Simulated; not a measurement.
# What HF and r²SCAN cost for CH4ClGaSi

CH4ClGaSi (SMILES [CH3][Ga]([SiH])[Cl]) has 8 atoms, and is taken here as neutral and with spin multiplicity 1. A run at the r²SCAN-D4/def2-SVP level (102 basis functions) took 1.9 s, on 2 threads of an Arm Neoverse V2.

Neighbour distances include: Ga–Cl 2.18 Å, Ga–Si 2.43 Å, Ga–C 2.09 Å, Si–H 1.52 Å. Single points, computed with an electronic-structure code. Each one ran with 2 threads of an Arm Neoverse V2.
- r²SCAN-D4 (def2-SVP, 102 functions; no search from other starts): 1.9 s; energy −2714.45677 hartree
- HF (STO-3G, 45 functions): 0.32 s; energy −2680.80196 hartree

No ratio is drawn from the two times, since the runs differ in settings.

The r²SCAN-D4/def2-SVP run was launched with `dft run input.yaml --threads 2 --pin off --max-ram 4350MiB --events-out events.jsonl --progress --plain --runs-dir runs`.

Times are wall-clock times, each measured once on a host shared with other jobs, which makes it rough. The program was a development build of December 2026, and later builds may differ in speed. Unless noted, its times include a search for a lower state from other starts. The results hold for the settings shown, and need not be converged.
